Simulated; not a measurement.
# How long does CCSD(T) take for C5H8?

C5H8 has 13 atoms, and is taken here with a charge of +1 and with spin multiplicity 2. A run at the CCSD(T)/def2-SVP level (110 basis functions) needed 67 s, on 1 thread of an AMD EPYC 9R45 (Zen 5). Every run below took under five minutes.

Neighbour distances: C–C 1.30 to 1.50 Å, C–H 1.09 to 1.10 Å. Single points, computed with an electronic-structure code. Settings: def2-SVP (110 functions); unrestricted. Hardware for each run: 1 thread of an AMD EPYC 9R45 (Zen 5).

| Method | Energy (hartree) | Correlation energy (hartree) | Wall time | Notes |
| --- | --- | --- | --- | --- |
| PBE | −194.55042 | – | 6.3 s |  |
| SVWN5 | −192.97299 | – | 3.6 s |  |
| r²SCAN | −194.69547 | – | 11 s |  |
| HF | −193.51044 | – | 4.8 s |  |
| B3LYP | −194.82508 | – | 8.7 s |  |
| HSE06 | −194.56631 | – | 9.9 s |  |
| PBE0 | −194.57805 | – | 8.4 s |  |
| B2PLYP | −194.58519 | – | 8.4 s | 5 frozen orbitals |
| MP2 | −194.13823 | −0.62780 | 4.8 s | 5 frozen orbitals |
| RPA@PBE | −194.55293 | −1.09442 | 13 s | 5 frozen orbitals |
| CCSD(T) | −194.23104 | −0.72061 | 67 s | 5 frozen orbitals |

No ratio to PBE is drawn for the higher levels, because of different settings or searches for a lower state. MP2 gives 87 % of the correlation energy of CCSD(T).

The CCSD(T) run was launched with `dft run run.yaml --threads 1 --pin off --max-ram 3480MiB --events-out events.jsonl --progress --plain --runs-dir runs`.

Each time is the wall time of a single run on a shared host, where other jobs can slow it. The program was a development build of December 2026, and later builds may differ in speed. Unless noted, its times include a search for a lower state from other starts. The results hold for the settings shown, and need not be converged.
